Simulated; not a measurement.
# How long does HSE06 take for TiZnN2?

The system is a crystal of composition TiZnN2. A run at the HSE06 level (4 atoms, 6×6×6 k mesh) needed 2.1 min, on 2 threads of an AMD EPYC 7R43 (Zen 3).

Cell: 4 atoms, space group R-3m, edges of 5.237 Å, angles of 33.6°, 9.80 Å³ per atom. Single points with forces and stress, computed with an electronic-structure code. Settings: no spin polarisation.

| Method | Basis | k mesh | Gap (eV) | Pressure (GPa) | Largest force (eV/Å) | Wall time | Hardware | Notes |
| --- | --- | --- | --- | --- | --- | --- | --- | --- |
| PBE | PAW, 420 eV | 6×6×6 | 0.54 | 4.6 | 0.057 | 0.69 s | 4 threads, Arm Neoverse V1 |  |
| r²SCAN | PAW, 500 eV | 10×10×10 | 0.81 | 0.0 | 0.001 | 9.7 s | 2 threads, AMD EPYC 7R43 (Zen 3) | also bands on a path and fields on a grid |
| HSE06 | PAW, 420 eV | 6×6×6 | 1.53 | −1.9 | 0.340 | 2.1 min | 2 threads, AMD EPYC 7R43 (Zen 3) | also bands on a path |

No ratio to PBE is drawn for r²SCAN or HSE06, since the runs differ in hardware and settings. The gap is 0.99 eV wider with HSE06 than with PBE.

The HSE06 run was launched with `dft run input.yaml --threads 2 --pin off --max-ram 2211MiB --backend cpu --events-out ev --progress --plain --runs-dir out`.

Each time is the wall time of a single run on a shared host, where other jobs can slow it. The times of the program are those of a development build of December 2026. Gaps are read on the k mesh, which can miss the band edges. Results belong to these settings; their convergence is not shown here.
